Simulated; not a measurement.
# What PBE and RPA@PBE cost for C3H9O3Tm

C3H9O3Tm has 16 atoms, and is taken here as neutral and with spin multiplicity 3, which need not be its ground state. A run at the RPA@PBE/def2-TZVP level (336 basis functions) needed 61 s, on 4 threads of an Arm Neoverse V2, building on an earlier run.

Neighbour distances: Tm–O 2.00 Å, C–O 1.38 Å, C–H 1.11 Å. Single points, computed with an electronic-structure code. Settings: def2-TZVP (336 functions); unrestricted; no search from other starts; core potential; started from an earlier run. Each one ran with 4 threads of an Arm Neoverse V2.

| Method | Energy (hartree) | Correlation energy (hartree) | Dipole (D) | Wall time | Notes |
| --- | --- | --- | --- | --- | --- |
| BLYP-D4 | −1431.38202 | – | – | 45 s |  |
| PBE-D4 | −1431.22682 | – | – | 36 s |  |
| r²SCAN-D4 | −1430.78955 | – | 0.08 | 4.5 min | also forces |
| CAM-B3LYP-D4 | −1431.20885 | – | – | 4.7 min |  |
| PBE0-D4 | −1430.93063 | – | 0.09 | 8.8 min | also forces |
| MP2 | −1428.76023 | −2.55803 | – | 4.9 min | 10 frozen orbitals |
| RPA@PBE | −1429.56002 | −3.63447 | – | 61 s | 10 frozen orbitals |

No ratio to PBE-D4 is drawn for the higher levels, because of different settings or a start from an earlier run.

The RPA@PBE run was launched with `dft run in.yaml --threads 4 --pin off --events-out ev --progress --plain --max-ram 6963MiB`.

Times are wall-clock times, each measured once on a host shared with other jobs, which makes it rough. The times of the program are those of a development build of December 2026. Results belong to these settings; their convergence is not shown here.
